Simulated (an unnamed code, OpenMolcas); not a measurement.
What PBE and CCSD(T) cost for C2H6B

C2H6B has 9 atoms, and is taken here as neutral and with spin multiplicity 2. A run at the CCSD(T)/def2-TZVPP level (177 basis functions) needed 4.2 min in the unnamed code, on 2 threads of an Intel Xeon Platinum 8175M (Skylake).

Neighbour distances: C–C 1.48 Å, B–C 1.52 Å, C–H 1.09 to 1.10 Å, B–H 1.20 Å. Single points, computed with the unnamed code. Settings: unrestricted. Each one ran with 2 threads of an Intel Xeon Platinum 8175M (Skylake).

Method     Basis                       Energy (hartree)  Correlation energy (hartree)  Wall time  Notes
LDA        def2-TZVPP (177 functions)  −103.56477        –                             1.9 s
PBE-D4     def2-TZVPP (177 functions)  −104.47804        –                             3.6 s
B97M-V     def2-TZVPP (177 functions)  −104.65247        –                             11 s
r²SCAN-D4  def2-TZVPP (177 functions)  −104.57062        –                             6.0 s
HF         STO-3G (21 functions)       −102.61910        –                             0.15 s
B3LYP-D4   def2-TZVPP (177 functions)  −104.66190        –                             3.9 s
PBE0-D4    def2-TZVPP (177 functions)  −104.50328        –                             4.2 s
ωB97M-V    def2-TZVPP (177 functions)  −104.56900        –                             11 s
B2PLYP     def2-TZVPP (177 functions)  −104.53146        –                             6.0 s      3 frozen orbitals
MP2        def2-QZVPP (351 functions)  −104.35784        −0.44998                      22 s       3 frozen orbitals
RPA@PBE    def2-TZVPP (177 functions)  −104.64692        −0.77385                      5.5 s      3 frozen orbitals
CCSD(T)    def2-TZVPP (177 functions)  −104.38542        −0.48268                      4.2 min    3 frozen orbitals

No ratio to PBE-D4/def2-TZVPP is drawn for the higher levels, because of different settings or searches for a lower state.

Another geometry was used too. Neighbour distances: C–C 1.48 Å, B–C 1.51 Å, C–H 1.09 Å, B–H 1.17 Å. Single points, run with OpenMolcas 26.06. Hardware for each run: 1 thread of an Intel Xeon 6975P-C (Granite Rapids).

Method  Basis                    Energy (hartree)  Dipole (D)  Notes
PBE     6-311G** (90 functions)  −104.46038        2.01        unrestricted; also forces
TPSS    6-31G* (54 functions)    −104.62695        1.89        unrestricted; also forces
B3LYP   6-31G* (54 functions)    −104.60911        1.82        unrestricted; also forces
CCSD    cc-pVDZ (72 functions)   −104.26276        –           3 frozen orbitals; restricted open-shell

The CCSD(T)/def2-TZVPP run was launched with:
    dft run in.yaml --threads 2 --pin off --events-out ev --progress --plain --max-ram 4352MiB

Times are wall-clock times, each measured once on a shared host, where other jobs can slow it. The unnamed code was a development build of December 2026, and later builds may differ in speed. Unless noted, its times include a search for a lower state from other starts. The results hold for the settings shown, and need not be converged.
